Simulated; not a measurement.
# C6H7N: results and run times by method

C6H7N (SMILES C=Cc1ccc[nH]1) has 14 atoms, and is taken here as neutral and with spin multiplicity 3, which need not be its ground state. A run at the PBE0/def2-SVPD level (196 basis functions) needed 26 s, on 2 threads of an Intel Xeon at 2.5 GHz (Skylake/Cascade Lake). Every run below took under a minute.

Neighbour distances: C–N 1.37 to 1.38 Å, C–C 1.34 to 1.45 Å, N–H 1.01 Å, C–H 1.09 Å. Single point, computed with an electronic-structure code. Settings: def2-SVPD (196 functions); unrestricted. PBE0 took 26 s on 2 threads of an Intel Xeon at 2.5 GHz (Skylake/Cascade Lake). Result: energy −286.93500 hartree.

Another geometry was used too. Neighbour distances: C–N 1.35 to 1.37 Å, C–C 1.33 to 1.44 Å, N–H 1.01 Å, C–H 1.07 to 1.08 Å. Single point, computed with an electronic-structure code. Settings: def2-SVP (133 functions); unrestricted; no search from other starts. r²SCAN-D4 took 9.9 s on 2 threads of an Intel Xeon at 2.5 GHz (Skylake/Cascade Lake). Result: energy −287.08890 hartree.

The PBE0/def2-SVPD run was launched with `dft run input.yaml --threads 2 --pin off --max-ram 5220MiB --events-out events.jsonl --progress --plain --runs-dir runs`.

Each time is the wall time of a single run on a shared host, where other jobs can slow it. The program was a development build of December 2026, and later builds may differ in speed. Unless noted, its times include a search for a lower state from other starts. The results hold for the settings shown, and need not be converged.
